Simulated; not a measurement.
# What HF and r²SCAN cost for BGeSiH7

BGeSiH7 has 10 atoms, and is taken here as neutral and with spin multiplicity 1. A run at the r²SCAN-D4/def2-SVP level (99 basis functions) needed 0.84 s, on 2 threads of an Intel Xeon 6975P-C (Granite Rapids). Every run below took under ten seconds.

Neighbour distances: B–Ge 2.06 Å, Ge–H 1.62 Å, Si–H 1.46 to 1.47 Å, B–H 1.17 Å. No bond of normal length joins BGeH3 and SiH4, which come within 2.61 Å. Single points, computed with an electronic-structure code. Hardware for each run: 2 threads of an Intel Xeon 6975P-C (Granite Rapids).
- r²SCAN-D4 (def2-SVP, 99 functions; no search from other starts): 0.84 s; energy −2395.01431 hartree, HOMO–LUMO gap 2.45 eV
- HF (STO-3G, 39 functions): 0.16 s; energy −2365.68165 hartree

No cost ratio is given, since the runs differ in settings.

The r²SCAN-D4/def2-SVP run was launched with `dft run input.yaml --threads 2 --pin off --max-ram 4350MiB --events-out events.jsonl --progress --plain --runs-dir runs`.

Times are wall-clock times, each measured once on a host shared with other jobs, which makes it rough. The program was a development build of December 2026, and later builds may differ in speed. Unless noted, its times include a search for a lower state from other starts. The results hold for the settings shown, and need not be converged.
